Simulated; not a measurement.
# Timings for BSi2NH6F2: HF and r²SCAN

BSi2NH6F2 (SMILES F[SiH](F)BN[SiH3]) has 12 atoms, and is taken here as neutral and with spin multiplicity 1. A run at the r²SCAN-D4/def2-SVP level (122 basis functions) needed 1.2 s, on 2 threads of an Intel Xeon 6975P-C (Granite Rapids).

Neighbour distances include: Si–F 1.62 Å, Si–N 1.76 Å, B–Si 1.95 Å, B–N 1.39 Å. Single points, run with an electronic-structure code. Hardware for each run: 2 threads of an Intel Xeon 6975P-C (Granite Rapids).

| Method | Basis | Energy (hartree) | HOMO–LUMO gap (eV) | Wall time | Notes |
| --- | --- | --- | --- | --- | --- |
| r²SCAN-D4 | def2-SVP (122 functions) | −861.44801 | 5.07 | 1.2 s | no search from other starts |
| HF | STO-3G (44 functions) | −848.99343 | – | 0.20 s |  |

No cost ratio is given, since the runs differ in settings.

The r²SCAN-D4/def2-SVP run was launched with `dft run input.yaml --threads 2 --pin off --max-ram 5220MiB --events-out events.jsonl --progress --plain --runs-dir runs`.

Times are wall-clock times, each measured once on a host shared with other jobs, which makes it rough. The program was a development build of December 2026, and later builds may differ in speed. Unless noted, its times include a search for a lower state from other starts. Results belong to these settings; their convergence is not shown here.
